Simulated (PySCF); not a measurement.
# Timings for C7H12O: HCTH407 and PBE0

C7H12O (SMILES CCC12CC1C2OC) has 20 atoms, and is taken here as neutral and with spin multiplicity 1. An NMR calculation at the PBE0/pcSseg-1 level (196 basis functions) finished in 28 s in PySCF, on 1 thread of an Arm Neoverse V2. Every run below took under a minute.

Neighbour distances: C–O 1.40 to 1.41 Å, C–C 1.49 to 1.53 Å, C–H 1.07 to 1.10 Å. NMR calculations, computed with PySCF 2.14.0 (with in-house routines). Settings: pcSseg-1 (196 functions); density fitting. Each one ran with 1 thread of an Arm Neoverse V2.
- HCTH407: 38 s; mean C shielding 146.0 ppm, mean H shielding 29.47 ppm, HOMO–LUMO gap 6.15 eV
- PBE0 (also field gradients): 28 s; mean C shielding 149.8 ppm, mean H shielding 29.55 ppm, HOMO–LUMO gap 8.46 eV

No ratio is drawn from the two times, since the runs differ in settings.

Times are wall-clock times, each measured once on a host shared with other jobs, which makes it rough. Results belong to these settings; their convergence is not shown here.
